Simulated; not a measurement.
What PBE-QIDH and BHLYP cost for C4H9F3NV

C4H9F3NV (SMILES CC(C)(C)[N]=[V]([F])([F])[F]) has 18 atoms, and is taken here as neutral and with spin multiplicity 3, which need not be its ground state. A run at the BHLYP/def2-mTZVP level (212 basis functions) finished in 30 s, on 4 threads of an AMD EPYC 7R13 (Zen 3). Every run below took under a minute.

Neighbour distances include: V–F 1.79 to 1.88 Å, V–N 1.52 Å, C–N 1.48 Å, C–C 1.41 to 1.56 Å. The geometry need not be a minimum. Single point, computed with an electronic-structure code. Settings: def2-mTZVP (212 functions); unrestricted; scalar-relativistic. BHLYP took 30 s on 4 threads of an AMD EPYC 7R13 (Zen 3). Result: energy −1460.73658 hartree.

Another geometry was used too. Neighbour distances include: V–F 1.71 to 1.82 Å, V–N 1.61 Å, C–N 1.46 Å, C–C 1.51 to 1.52 Å. The geometry need not be a minimum. Single point, computed with an electronic-structure code. Settings: STO-3G (67 functions); unrestricted. PBE-QIDH (13 frozen orbitals) took 21 s on 4 threads of an AMD EPYC 7R13 (Zen 3). Result: energy −1438.21741 hartree.

A busy host probably lengthened the run of PBE-QIDH.

The BHLYP/def2-mTZVP run was launched with:
    dft run in.yaml --threads 4 --pin off --events-out ev --progress --plain --max-ram 46080MiB --backend cpu

Each time is the wall time of a single run on a shared host, where other jobs can slow it. The program was a development build of December 2026, and later builds may differ in speed. Unless noted, its times include a search for a lower state from other starts. The results hold for the settings shown, and need not be converged.
